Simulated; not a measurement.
# C4H2F3N: results and run times by method

C4H2F3N (SMILES C#CC(=N)C(F)(F)F) has 10 atoms, and is taken here as neutral and with spin multiplicity 1. A run at the r²SCAN-D4/def2-SVP level (122 basis functions) took 1.7 s, on 2 threads of an Intel Xeon at 2.7 GHz. Every run below took under ten seconds.

Neighbour distances include: C–F 1.34 Å, C–N 1.25 Å, C–C 1.20 to 1.54 Å, N–H 1.02 Å. Single points, computed with an electronic-structure code. Each one ran with 2 threads of an Intel Xeon at 2.7 GHz.
- r²SCAN-D4 (def2-SVP, 122 functions; no search from other starts): 1.7 s; energy −507.18991 hartree
- HF (STO-3G, 42 functions): 0.29 s; energy −498.50566 hartree

No cost ratio is given, since the runs differ in settings.

The r²SCAN-D4/def2-SVP run was launched with `dft run input.yaml --threads 2 --pin off --max-ram 4350MiB --events-out events.jsonl --progress --plain --runs-dir runs`.

Times are wall-clock times, each measured once on a shared host, where other jobs can slow it. The program was a development build of December 2026, and later builds may differ in speed. Unless noted, its times include a search for a lower state from other starts. The results hold for the settings shown, and need not be converged.
